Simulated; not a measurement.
# InGeSiF2 at 2 levels of theory: results, times and hardware

InGeSiF2 (SMILES F[Si][Ge].[F][In]) has 5 atoms, and is taken here as neutral and with spin multiplicity 2. A run at the r²SCAN-D4/def2-SVP level (104 basis functions) needed 3.9 s, on 2 threads of an Intel Xeon 6975P-C (Granite Rapids).

Neighbour distances: In–F 2.14 Å, Ge–Si 2.19 Å, Si–F 1.69 Å. No bond of normal length joins GeSiF and InF, which come within 2.90 Å. Single points, run with an electronic-structure code. Settings: unrestricted. Each one ran with 2 threads of an Intel Xeon 6975P-C (Granite Rapids).

| Method | Basis | Energy (hartree) | Wall time | Notes |
| --- | --- | --- | --- | --- |
| r²SCAN-D4 | def2-SVP (104 functions) | −2755.77280 | 3.9 s | no search from other starts; core potential |
| HF | STO-3G (64 functions) | −8216.09985 | 11 s |  |

No ratio is drawn from the two times, since the runs differ in settings. ⟨S²⟩ of the unrestricted determinant reaches 1.46, against 0.75 for a pure spin state.

The r²SCAN-D4/def2-SVP run was launched with `dft run input.yaml --threads 2 --pin off --max-ram 4350MiB --events-out events.jsonl --progress --plain --runs-dir runs`.

Each time is the wall time of a single run on a shared host, where other jobs can slow it. The program was a development build of December 2026, and later builds may differ in speed. Unless noted, its times include a search for a lower state from other starts. Results belong to these settings; their convergence is not shown here.
